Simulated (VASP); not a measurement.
# Timings for PtF2: PBE and r²SCAN

The system is a crystal of composition PtF2. A run at the r²SCAN+U level (3 atoms, 7×7×7 k mesh) finished in 6.8 min in VASP, with 1 MPI rank on an Intel Xeon. Every run below took under ten minutes.

Cell: 3 atoms, space group R-3m, edges of 5.064 Å, angles of 36°, 13.38 Å³ per atom. Single points with forces and stress, run with VASP 6.6.1. Settings: plane waves to 520 eV with PAW (F, Pt); a 7×7×7 k mesh.
- PBE+U (U = 6 eV on Pt; no spin polarisation): 84 s with 1 MPI rank on an AMD EPYC 7R43 (Zen 3); no gap, pressure 17.5 GPa, largest force 0.525 eV/Å
- r²SCAN+U (U = 5 eV on Pt; spin-polarised; also populations): 6.8 min with 1 MPI rank on an Intel Xeon; gap 2.33 eV, pressure 18.9 GPa, largest force 1.153 eV/Å, net moment 2.00 μB

No ratio is drawn from the two times, since the runs differ in hardware and settings. The forces show that the atoms are well away from equilibrium. The time of r²SCAN+U includes a first step with PBE, which took 2.0 min.

Each step of the r²SCAN+U run was launched with `mpirun -np 1 vasp_std > vasp.out`.

Each time is the wall time of a single run on a shared host, where other jobs can slow it. Gaps are read on the k mesh, which can miss the band edges. The results hold for the settings shown, and need not be converged.
